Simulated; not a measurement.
# What PBE and HSE06 cost for Mo32AsHS63

The system is a supercell of composition Mo32AsHS63 with a charge of −1 per cell. A run at the HSE06 level (97 atoms, 1×1×1 shifted k mesh) needed 1.8 min, on one NVIDIA H100 GPU and 4 threads of an AMD EPYC 7R13 (Zen 3), building on an earlier run. Every run below took under five minutes.

Cell: 97 atoms, edges of 12.489, 12.489 and 12.083 Å, angles of 90°, 90° and 120°, 16.83 Å³ per atom. Single points with forces, computed with an electronic-structure code. Settings: spin-polarised; total moment held. Each one ran with one NVIDIA H100 GPU and 4 threads of an AMD EPYC 7R13 (Zen 3).

| Method | Basis | k mesh | Gap (eV) | Largest force (eV/Å) | Net moment (μB) | Wall time | Notes |
| --- | --- | --- | --- | --- | --- | --- | --- |
| PBE | PAW (an earlier set), 420 eV | 2×2×2 shifted | none | 0.045 | 1.00 | 37 s | started from an earlier run; also populations, field gradients and analysis of states |
| r²SCAN | PAW (an earlier set), 500 eV | 1×1×1 shifted | 0.03 | 0.414 | 1.00 | 6.5 s |  |
| HSE06 | PAW (an earlier set), 420 eV | 1×1×1 shifted | – | 0.558 | – | 1.8 min | started from an earlier run; also populations, field gradients and analysis of states |

No ratio to PBE is drawn for r²SCAN or HSE06, since the runs differ in settings. At one k point in this cell, the results of HSE06 may be off.

Times are wall-clock times, each measured once on a shared host, where other jobs can slow it. Other jobs may have used the GPU too. The program was a development build of December 2026, and later builds may differ in speed. With spin, its times can include a search for a lower state. Gaps lie between the cell's highest filled and lowest empty level on the k mesh. Results belong to these settings; their convergence is not shown here.
